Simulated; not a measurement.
# How long does CCSD(T) take for CH8GeSSi?

CH8GeSSi (SMILES [CH3][GeH2][S][SiH3]) has 12 atoms, and is taken here as neutral and with spin multiplicity 1. A run at the CCSD(T)/def2-SVP level (122 basis functions) finished in 16 s, on 2 threads of an Arm Neoverse V1.

Neighbour distances include: Ge–S 2.26 Å, Ge–C 1.96 Å, Si–S 2.15 Å, Ge–H 1.54 to 1.55 Å. Single points, computed with an electronic-structure code. Each one ran with 2 threads of an Arm Neoverse V1.
- MP2 (def2-TZVPP, 275 functions; 20 frozen orbitals): 9.3 s; energy −2805.19558 hartree, correlation energy −0.74735 hartree
- CCSD(T) (def2-SVP, 122 functions; 20 frozen orbitals): 16 s; energy −2804.58436 hartree, correlation energy −0.68824 hartree

No cost ratio is given, since the runs differ in settings.

Another geometry was used too. Neighbour distances include: Ge–S 2.21 Å, Ge–C 1.97 Å, Si–S 2.15 Å, Ge–H 1.51 to 1.52 Å. Single point, run with an electronic-structure code. Settings: def2-SVP (122 functions); no search from other starts. r²SCAN-D4 took 2.8 s on 2 threads of an Arm Neoverse V1. Result: energy −2807.05550 hartree.

The CCSD(T)/def2-SVP run was launched with `dft run input.yaml --threads 2 --pin off --max-ram 4350MiB --events-out events.jsonl --progress --plain --runs-dir runs`.

Each time is the wall time of a single run on a shared host, where other jobs can slow it. The times of the program are those of a development build of December 2026. Unless noted, its times include a search for a lower state from other starts. The results hold for the settings shown, and need not be converged.
